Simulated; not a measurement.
# What HF and r²SCAN cost for Al2N2H6F2

Al2N2H6F2 has 12 atoms, and is taken here as neutral and with spin multiplicity 1. A run at the r²SCAN-D4/def2-SVP level (122 basis functions) needed 3.0 s, on 2 threads of an Arm Neoverse V1. Every run below took under ten seconds.

Neighbour distances include: Al–Al 2.49 Å, Al–F 1.66 to 1.67 Å, Al–N 1.99 to 2.07 Å, N–N 1.46 Å. No bond of normal length joins Al2N2H4F2, H and H, which come within 0.93 Å. Single points, run with an electronic-structure code. Each run used 2 threads of an Arm Neoverse V1.
- r²SCAN-D4 (def2-SVP, 122 functions; no search from other starts): 3.0 s; energy −797.12532 hartree, HOMO–LUMO gap 2.22 eV
- HF (STO-3G, 44 functions): 0.22 s; energy −784.98391 hartree

No cost ratio is given, since the runs differ in settings.

The r²SCAN-D4/def2-SVP run was launched with `dft run input.yaml --threads 2 --pin off --max-ram 5220MiB --events-out events.jsonl --progress --plain --runs-dir runs`.

Each time is the wall time of a single run on a host shared with other jobs, which makes it rough. The times of the program are those of a development build of December 2026. Unless noted, its times include a search for a lower state from other starts. Results belong to these settings; their convergence is not shown here.
